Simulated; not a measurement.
# Timings for Na5Li3S4: PBEsol and r²SCAN

The system is a periodic cell of composition Na5Li3S4. A run at the r²SCAN level (96 atoms, 1×1×1 shifted k mesh) took 10 s, on one NVIDIA H100 GPU and 4 threads of an AMD EPYC 7R13 (Zen 3). Every run below took under a minute.

Cell: 96 atoms, space group P1, edges of 12.514 Å, angles of 90°, 20.41 Å³ per atom. Single point with forces, populations and analysis of states, computed with an electronic-structure code. Settings: plane waves to 500 eV with PAW; a 1×1×1 shifted k mesh; no spin polarisation; symmetry off. r²SCAN took 10 s on one NVIDIA H100 GPU and 4 threads of an AMD EPYC 7R13 (Zen 3). Result: gap 3.90 eV, largest force 0.075 eV/Å.

Starting cell: 96 atoms, space group P1, edges of 12.359 Å, angles of 90°, 19.67 Å³ per atom. Relaxation of the atoms and part of the cell, run with an electronic-structure code. Further output: populations. Settings: plane waves to 420 eV with PAW; a 1×1×1 shifted k mesh; no spin polarisation; symmetry off. PBEsol took 20 s on one NVIDIA H100 GPU and 4 threads of an AMD EPYC 7R13 (Zen 3). Result: relaxed volume 20.41 Å³/atom, gap 3.24 eV.

The r²SCAN run was launched with `dft run in.yaml --threads 4 --pin off --max-ram 42750MiB --runs-dir r --events-out ev --progress --plain --backend cuda --devices 0, --max-vram 37GiB`.

Times are wall-clock times, each measured once on a host shared with other jobs, which makes it rough. Other jobs may have used the GPU too. The program was a development build of December 2026, and later builds may differ in speed. Gaps are read on the k mesh, which can miss the band edges. The results hold for the settings shown, and need not be converged.
